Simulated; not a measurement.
# How long does CCSD(T) take for C3H7FGeO?

C3H7FGeO (SMILES C=C(C)[O][GeH2][F]) has 13 atoms, and is taken here as neutral and with spin multiplicity 1. A run at the CCSD(T)/def2-SVP level (137 basis functions) finished in 23 s, on 4 threads of an Arm Neoverse V2.

Neighbour distances include: Ge–F 1.73 Å, Ge–O 1.79 Å, C–O 1.36 Å, C–C 1.35 to 1.49 Å. Single points, run with an electronic-structure code. Each one ran with 4 threads of an Arm Neoverse V2.
- MP2 (def2-TZVPP, 301 functions; 14 frozen orbitals): 5.7 s; energy −2368.74806 hartree, correlation energy −1.23795 hartree
- CCSD(T) (def2-SVP, 137 functions; 14 frozen orbitals): 23 s; energy −2367.96911 hartree, correlation energy −1.07811 hartree

No ratio is drawn from the two times, since the runs differ in settings.

Another geometry was used too. Neighbour distances include: Ge–F 1.72 Å, Ge–O 1.74 Å, C–O 1.36 Å, C–C 1.32 to 1.50 Å. Single point, computed with an electronic-structure code. Settings: def2-SVP (137 functions); no search from other starts. r²SCAN-D4 took 1.5 s on 4 threads of an Arm Neoverse V2. Result: energy −2369.98102 hartree.

The CCSD(T)/def2-SVP run was launched with `dft run input.yaml --threads 4 --pin off --max-ram 7830MiB --events-out events.jsonl --progress --plain --runs-dir runs`.

Times are wall-clock times, each measured once on a shared host, where other jobs can slow it. The program was a development build of December 2026, and later builds may differ in speed. Unless noted, its times include a search for a lower state from other starts. Results belong to these settings; their convergence is not shown here.
